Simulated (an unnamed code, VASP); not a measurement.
# Ga2S3: results and run times by method

The system is a periodic cell of composition Ga2S3. A relaxation of cell and atoms at the r²SCAN+rVV10 level (10 atoms, 8×4×4 k mesh) finished in 3.3 min in the unnamed code, on 4 threads of an Intel Xeon 6975P-C (Granite Rapids).

Starting cell: 10 atoms, space group P-1, edges of 3.634, 6.910 and 10.598 Å, angles of 61.5°, 69.2° and 76.8°, 21.81 Å³ per atom. Relaxation of cell and atoms, run with the unnamed code. Settings: plane waves to 500 eV with PAW; an 8×4×4 k mesh; no spin polarisation. r²SCAN+rVV10 took 3.3 min on 4 threads of an Intel Xeon 6975P-C (Granite Rapids). Result: relaxed volume 21.82 Å³/atom, gap 2.51 eV.

The cell is the same as at the start above. Single point with forces and stress, computed with VASP 6.6.1. Settings: plane waves to 500 eV with PAW (Ga_d, S); a 6×4×4 k mesh; no spin polarisation; PBEsol with 1 MPI rank on an AMD EPYC (Zen 5). Result: gap 2.01 eV, pressure −0.1 GPa, largest force 0.029 eV/Å.

The r²SCAN+rVV10 run was launched with `dft run input.yaml --threads 4 --pin off --max-ram 4608MiB --backend cpu --events-out ev --progress --plain --runs-dir out`.

Times are wall-clock times, each measured once on a host shared with other jobs, which makes it rough. The times of the unnamed code are those of a development build of December 2026. Gaps are read on the k mesh, which can miss the band edges. Results belong to these settings; their convergence is not shown here.
